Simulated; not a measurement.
# The cost of calculations on Hf31BO63

The system is a supercell of composition Hf31BO63 with a charge of +1 per cell. A run at the HSE06 level (95 atoms, 1×1×1 k mesh) took 38 s, on one NVIDIA H100 GPU and 4 threads of an AMD EPYC 7R13 (Zen 3), building on an earlier run. Every run below took under a minute.

Cell: 95 atoms, edges of 10.323, 10.425 and 10.705 Å, angles of 90°, 99.7° and 90°, 11.96 Å³ per atom. Single points with forces, run with an electronic-structure code. Settings: no spin polarisation. Hardware for each run: one NVIDIA H100 GPU and 4 threads of an AMD EPYC 7R13 (Zen 3).
- PBE (plane waves to 420 eV with PAW (an earlier set); 2×2×2 shifted mesh; started from an earlier run; also populations and analysis of states): 15 s; gap 4.00 eV, largest force 0.041 eV/Å
- r²SCAN (plane waves to 500 eV with PAW (an earlier set); 1×1×1 mesh): 3.5 s; gap 4.28 eV, largest force 0.249 eV/Å
- HSE06 (plane waves to 420 eV with PAW (an earlier set); 1×1×1 mesh; started from an earlier run; also populations and analysis of states): 38 s; gap 5.39 eV, largest force 0.446 eV/Å

No ratio to PBE is drawn for r²SCAN or HSE06, since the runs differ in settings.

Times are wall-clock times, each measured once on a host shared with other jobs, which makes it rough. Other jobs may have used the GPU too. The times of the program are those of a development build of December 2026. Gaps lie between the cell's highest filled and lowest empty level on the k mesh. The results hold for the settings shown, and need not be converged.
